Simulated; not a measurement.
# C3H5O: results and run times by method

C3H5O (SMILES CC[C]=O) has 9 atoms, and is taken here as neutral and with spin multiplicity 2. A run at the CCSD(T)/def2-TZVPP level (194 basis functions) took 75 s, on 4 threads of an Intel Xeon Platinum 8488C (Sapphire Rapids).

Neighbour distances: C–O 1.18 Å, C–C 1.51 to 1.52 Å, C–H 1.09 to 1.10 Å. Single points, run with an electronic-structure code. Settings: unrestricted. Each run used 4 threads of an Intel Xeon Platinum 8488C (Sapphire Rapids).

| Method | Basis | Energy (hartree) | Correlation energy (hartree) | Dipole (D) | Wall time | Notes |
| --- | --- | --- | --- | --- | --- | --- |
| LDA | def2-TZVPP (194 functions) | −190.92215 | – | – | 0.95 s |  |
| revPBE-D4 | def2-TZVPP (194 functions) | −192.53369 | – | – | 1.7 s |  |
| B97M-V | def2-TZVPP (194 functions) | −192.54891 | – | – | 4.0 s |  |
| r²SCAN-D4 | def2-TZVPP (194 functions) | −192.46288 | – | 2.63 | 3.1 s | also forces |
| HSE06-D4 | def2-TZVPP (194 functions) | −192.33812 | – | – | 1.9 s |  |
| LC-ωPBE | def2-TZVPP (194 functions) | −192.44803 | – | – | 2.0 s |  |
| PBE0-D4 | def2-TZVPP (194 functions) | −192.34890 | – | – | 1.6 s |  |
| B2PLYP | def2-TZVPP (194 functions) | −192.41390 | – | – | 2.7 s | 4 frozen orbitals |
| MP2 | def2-QZVPP (378 functions) | −192.17749 | −0.75688 | – | 12 s | 4 frozen orbitals |
| RPA@PBE | def2-TZVPP (194 functions) | −192.52638 | −1.15789 | – | 3.0 s | 4 frozen orbitals |
| CCSD(T) | def2-TZVPP (194 functions) | −192.17995 | −0.76826 | – | 75 s | 4 frozen orbitals |

No ratio to LDA/def2-TZVPP is drawn for the higher levels, because of different settings or searches for a lower state.

The CCSD(T)/def2-TZVPP run was launched with `dft run in.yaml --threads 4 --pin off --events-out ev --progress --plain --max-ram 10444MiB`.

Each time is the wall time of a single run on a host shared with other jobs, which makes it rough. The program was a development build of December 2026, and later builds may differ in speed. Unless noted, its times include a search for a lower state from other starts. Results belong to these settings; their convergence is not shown here.
